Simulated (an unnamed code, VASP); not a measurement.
# The cost of calculations on MgCd2

The system is a crystal of composition MgCd2. A relaxation of cell and atoms at the r²SCAN+rVV10 level (3 atoms, 12×12×4 k mesh) needed 29 min in VASP, with 1 MPI rank on an AMD EPYC (Zen 5).

Starting cell: 3 atoms, space group P-3m1, edges of 3.235, 3.235 and 7.023 Å, angles of 90°, 90° and 120°, 21.21 Å³ per atom. Relaxation of cell and atoms, run with VASP 6.6.1. Settings: plane waves to 660 eV with PAW (Cd, Mg); a 12×12×4 k mesh; no spin polarisation. r²SCAN+rVV10 took 29 min with 1 MPI rank on an AMD EPYC (Zen 5). Result: relaxed volume 21.34 Å³/atom, no gap.

The time of r²SCAN+rVV10 includes a first relaxation with PBE, which took 2.9 min.

Another cell: 6 atoms, space group P-3m1, edges of 3.116, 3.116 and 16.126 Å, angles of 90°, 90° and 120°, 22.60 Å³ per atom. Single point with forces, stress and fields on a grid, run with the unnamed code. Settings: plane waves to 420 eV with PAW; a 10×10×2 k mesh; no spin polarisation; PBE. Result: no gap, pressure 0.0 GPa, largest force 0.063 eV/Å.

Each step of the r²SCAN+rVV10 run was launched with `mpirun -np 1 vasp_std > vasp.out`.

Each time is the wall time of a single run on a host shared with other jobs, which makes it rough. Results belong to these settings; their convergence is not shown here.
